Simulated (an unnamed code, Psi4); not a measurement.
# How long does CCSD(T) take for BeN2H4?

BeN2H4 has 7 atoms, and is taken here as neutral and with spin multiplicity 1. A run at the CCSD(T)/def2-TZVPD level (132 basis functions) took 4.8 s in the unnamed code, on 4 threads of an Arm Neoverse V1, building on an earlier run.

Neighbour distances: Be–N 1.51 Å, N–H 1.01 Å. Single points, computed with the unnamed code. Settings: no search from other starts. Each run used 4 threads of an Arm Neoverse V1.

| Method | Basis | Energy (hartree) | Correlation energy (hartree) | HOMO–LUMO gap (eV) | Wall time | Notes |
| --- | --- | --- | --- | --- | --- | --- |
| LDA | def2-TZVP (105 functions) | −125.64900 | – | 5.04 | 0.30 s | started from an earlier run |
| BLYP-D4 | def2-TZVP (105 functions) | −126.74767 | – | 4.73 | 0.55 s | started from an earlier run |
| B97M-V | def2-TZVP (105 functions) | −126.78319 | – | 5.28 | 1.6 s | started from an earlier run |
| r²SCAN-D4 | def2-TZVP (105 functions) | −126.70825 | – | 5.81 | 0.95 s | started from an earlier run |
| HF | def2-TZVP (105 functions) | −125.99099 | – | 11.87 | 0.20 s | started from an earlier run |
| BHLYP-D4 | def2-TZVP (105 functions) | −126.71809 | – | 8.59 | 0.55 s | started from an earlier run |
| HSE06-D3(BJ) | 6-31G (35 functions) | −126.53751 | – | – | 0.40 s | also forces |
| ωB97M-V | def2-TZVP (105 functions) | −126.72761 | – | 10.10 | 1.8 s | started from an earlier run |
| PBE-QIDH | def2-TZVP (105 functions) | −126.60925 | – | – | 0.70 s | 2 frozen orbitals; started from an earlier run |
| MP2 | def2-TZVP (105 functions) | −126.48705 | −0.49606 | – | 0.30 s | 2 frozen orbitals; started from an earlier run |
| RPA@PBE | def2-TZVP (105 functions) | −126.77361 | −0.80432 | – | 0.80 s | 2 frozen orbitals; started from an earlier run |
| CCSD(T) | def2-TZVPD (132 functions) | −126.53728 | −0.54203 | – | 4.8 s | 2 frozen orbitals; started from an earlier run |

No ratio to LDA/def2-TZVP is drawn for the higher levels, because of different settings or a start from an earlier run.

Another geometry was used too. Neighbour distances: Be–N 1.52 Å, N–H 1.01 Å. Single points, run with Psi4 1.11.

| Method | Basis | Energy (hartree) | Correlation energy (hartree) | HOMO–LUMO gap (eV) | Notes |
| --- | --- | --- | --- | --- | --- |
| PBE | cc-pVTZ (146 functions) | −126.61605 | – | 5.14 | also forces |
| B97-3 | pcSseg-2 (149 functions) | −126.85944 | – | 7.31 | ZORA; density fitting |
| B2PLYP | aug-cc-pVDZ (105 functions) | −126.63349 | – | – | 2 frozen orbitals; density fitting for correlation |
| MP2 | jun-cc-pV(D+d)Z (74 functions) | −126.35446 | −0.39457 | – | 3 frozen orbitals; unrestricted; fitted SCF |

No ratio to PBE/cc-pVTZ is drawn for B97-3/pcSseg-2, B2PLYP/aug-cc-pVDZ or MP2/jun-cc-pV(D+d)Z, since the runs differ in hardware or settings.

The CCSD(T)/def2-TZVPD run was launched with `dft run in.yaml --threads 4 --pin off --events-out ev --progress --plain --max-ram 3916MiB`.

Times are wall-clock times, each measured once on a host shared with other jobs, which makes it rough. The times of the unnamed code are those of a development build of December 2026. Results belong to these settings; their convergence is not shown here.
